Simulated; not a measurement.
The cost of calculations on Sb4

Sb4 has 4 atoms, and is taken here with a charge of −1 and with spin multiplicity 2. A run at the CCSD(T)/def2-SVPD level (128 basis functions) needed 4.4 min, on 4 threads of an Arm Neoverse N1, building on an earlier run. Every run below took under five minutes.

Neighbour distances: Sb–Sb 2.80 to 3.47 Å. Single points, computed with an electronic-structure code. Settings: unrestricted; no search from other starts. Each run used 4 threads of an Arm Neoverse N1.

Method     Basis                       Energy (hartree)  Correlation energy (hartree)  Wall time  Notes
PBE-D4     def2-TZVPD (224 functions)  −961.21824        –                             10 s       core potential; started from an earlier run
r²SCAN-D4  def2-TZVPD (224 functions)  −961.59150        –                             24 s       core potential; started from an earlier run; also forces
HF         STO-3G (108 functions)      −25005.50903      –                             16 s
B3LYP-D4   def2-TZVPD (224 functions)  −961.54224        –                             24 s       core potential; started from an earlier run
PBE0-D4    def2-TZVPD (224 functions)  −961.25090        –                             24 s       core potential; started from an earlier run
PBE-QIDH   def2-TZVPD (224 functions)  −960.44574        –                             36 s       16 frozen orbitals; core potential; started from an earlier run
MP2        def2-TZVPD (224 functions)  −958.59826        −1.40434                      30 s       16 frozen orbitals; core potential; started from an earlier run
RPA@PBE    def2-TZVPD (224 functions)  −958.96369        −1.82795                      28 s       16 frozen orbitals; core potential; started from an earlier run
CCSD(T)    def2-SVPD (128 functions)   −957.69057        −0.52706                      4.4 min    16 frozen orbitals; core potential; started from an earlier run

No ratio to PBE-D4/def2-TZVPD is drawn for the higher levels, because of different settings or a start from an earlier run. The highest filled level lies above zero in at least one run, where the extra charge is then held only by the finite basis.

The CCSD(T)/def2-SVPD run was launched with:
    dft run in.yaml --threads 4 --pin off --events-out ev --progress --plain --max-ram 8704MiB

Each time is the wall time of a single run on a shared host, where other jobs can slow it. The program was a development build of December 2026, and later builds may differ in speed. Results belong to these settings; their convergence is not shown here.
